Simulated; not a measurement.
# Timings for Si2HO: PBE, CCSDT(Q) and more

Si2HO has 4 atoms, and is taken here as neutral and with spin multiplicity 4, which need not be its ground state. A run at the CCSDT(Q)/cc-pVDZ level (55 basis functions) took 95 s, on 1 thread of an Arm Neoverse V1. Every run below took under five minutes.

Neighbour distances: Si–O 1.62 to 1.67 Å, Si–H 1.54 Å. Single points, run with an electronic-structure code. Settings: unrestricted. Each run used 1 thread of an Arm Neoverse V1.

| Method | Basis | Energy (hartree) | Correlation energy (hartree) | Dipole (D) | Wall time | Notes |
| --- | --- | --- | --- | --- | --- | --- |
| BLYP | cc-pVDZ (55 functions) | −654.68111 | – | – | 7.5 s |  |
| PBE | cc-pVDZ (55 functions) | −654.31397 | – | – | 7.0 s |  |
| r²SCAN | cc-pVDZ (55 functions) | −654.59895 | – | 2.05 | 13 s | also forces |
| HF | cc-pVDZ (55 functions) | −653.22901 | – | – | 2.4 s |  |
| B3LYP | cc-pVDZ (55 functions) | −654.72336 | – | – | 6.5 s |  |
| ωB97M-V | cc-pVDZ (55 functions) | −654.62384 | – | 1.53 | 25 s | also forces |
| ωB97X-V | cc-pVDZ (55 functions) | −654.55219 | – | – | 15 s |  |
| B2PLYP | cc-pVDZ (55 functions) | −654.37273 | – | – | 4.2 s | 11 frozen orbitals |
| MP2 | STO-3G (24 functions) | −645.54997 | −0.09035 | – | 0.12 s | 11 frozen orbitals; no search from other starts |
| RPA@PBE | cc-pVDZ (55 functions) | −653.72122 | −0.53621 | – | 11 s | 11 frozen orbitals |
| CCSD(T) | cc-pVDZ (55 functions) | −653.57109 | −0.34209 | – | 52 s | 11 frozen orbitals; also forces |
| CCSDT(Q) | cc-pVDZ (55 functions) | −653.57333 | −0.34432 | – | 95 s | 11 frozen orbitals |

No ratio to PBE/cc-pVDZ is drawn for the higher levels, because of different settings or searches for a lower state. CCSDT(Q)/cc-pVDZ lies 2.24 millihartree below CCSD(T)/cc-pVDZ.

The CCSDT(Q)/cc-pVDZ run was launched with `dft run in.yaml --threads 1 --pin off --events-out ev --progress --plain --max-ram 2393MiB`.

Each time is the wall time of a single run on a host shared with other jobs, which makes it rough. The times of the program are those of a development build of December 2026. Unless noted, its times include a search for a lower state from other starts. Results belong to these settings; their convergence is not shown here.
